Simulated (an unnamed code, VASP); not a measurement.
# Mg2SbAs3: results and run times by method

The system is a crystal of composition Mg2SbAs3. A relaxation of cell and atoms at the r²SCAN+rVV10 level (6 atoms, 8×8×8 k mesh) finished in 4.2 h in VASP, with 1 MPI rank on an Intel Xeon.

Starting cell: 6 atoms, space group Immm, edges of 8.591 Å, angles of 160.3°, 143.4° and 41.9°, 21.20 Å³ per atom. Relaxation of cell and atoms, run with VASP 6.6.1. Settings: plane waves to 660 eV with PAW (As, Mg, Sb); an 8×8×8 k mesh; no spin polarisation. r²SCAN+rVV10 took 4.2 h with 1 MPI rank on an Intel Xeon. Result: relaxed volume 21.31 Å³/atom, no gap.

The time of r²SCAN+rVV10 includes a first relaxation with PBE, which took 47 min.

Starting cell: 6 atoms, space group Immm, edges of 8.060 Å, angles of 150.4°, 146.5° and 45.3°, 23.71 Å³ per atom. Relaxation of cell and atoms, run with the unnamed code. Further output: fields on a grid. Settings: plane waves to 420 eV with PAW; an 8×8×8 k mesh; no spin polarisation; PBEsol. Result: relaxed volume 21.20 Å³/atom, no gap.

Each step of the r²SCAN+rVV10 run was launched with `mpirun -np 1 vasp_std > vasp.out`.

Each time is the wall time of a single run on a host shared with other jobs, which makes it rough. The unnamed code was a development build of December 2026. Results belong to these settings; their convergence is not shown here.
